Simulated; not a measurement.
# C4H6Te: results and run times by method

C4H6Te has 11 atoms, and is taken here as neutral and with spin multiplicity 1. A run at the CCSD(T)/def2-TZVPP level (258 basis functions) needed 3.7 min, on 4 threads of an Arm Neoverse V2.

Neighbour distances: C–Te 2.12 to 2.63 Å, C–C 1.33 to 1.49 Å, C–H 1.09 Å. Single points, computed with an electronic-structure code. Settings: core potential. Each run used 4 threads of an Arm Neoverse V2.

| Method | Basis | Energy (hartree) | Correlation energy (hartree) | HOMO–LUMO gap (eV) | Dipole (D) | Wall time | Notes |
| --- | --- | --- | --- | --- | --- | --- | --- |
| LDA | def2-TZVPP (258 functions) | −422.22545 | – | 2.49 | – | 1.2 s |  |
| revPBE-D4 | def2-TZVPP (258 functions) | −424.10641 | – | 2.54 | – | 1.9 s |  |
| B97M-V | def2-TZVPP (258 functions) | −424.06913 | – | 2.89 | – | 8.0 s |  |
| r²SCAN-D4 | def2-TZVPP (258 functions) | −424.08299 | – | 2.85 | 1.26 | 4.5 s | also forces |
| BHLYP-D4 | def2-TZVPP (258 functions) | −423.92263 | – | 6.02 | – | 3.9 s |  |
| HSE06-D4 | def2-TZVPP (258 functions) | −423.88924 | – | 3.55 | – | 2.9 s |  |
| PBE0-D4 | def2-TZVPP (258 functions) | −423.90074 | – | 4.32 | – | 2.7 s |  |
| B2PLYP | def2-TZVPP (258 functions) | −423.75083 | – | – | – | 5.5 s | 8 frozen orbitals |
| MP2 | def2-QZVPP (490 functions) | −423.30951 | −1.33119 | – | – | 21 s | 8 frozen orbitals |
| RPA@PBE | def2-TZVPP (258 functions) | −423.59126 | −1.67384 | – | – | 8.5 s | 8 frozen orbitals |
| CCSD(T) | def2-TZVPP (258 functions) | −423.14738 | −1.17798 | – | – | 3.7 min | 8 frozen orbitals |

With matching settings and hardware, B2PLYP/def2-TZVPP took about 4.6 times as long as LDA/def2-TZVPP, RPA@PBE/def2-TZVPP about 7.1 times and CCSD(T)/def2-TZVPP about 180 times. No ratio to LDA/def2-TZVPP is drawn for r²SCAN-D4/def2-TZVPP or MP2/def2-QZVPP, since the runs differ in settings.

The CCSD(T)/def2-TZVPP run was launched with `dft run in.yaml --threads 4 --pin off --events-out ev --progress --plain --max-ram 10444MiB`.

Each time is the wall time of a single run on a host shared with other jobs, which makes it rough. The times of the program are those of a development build of December 2026. Unless noted, its times include a search for a lower state from other starts. The results hold for the settings shown, and need not be converged.
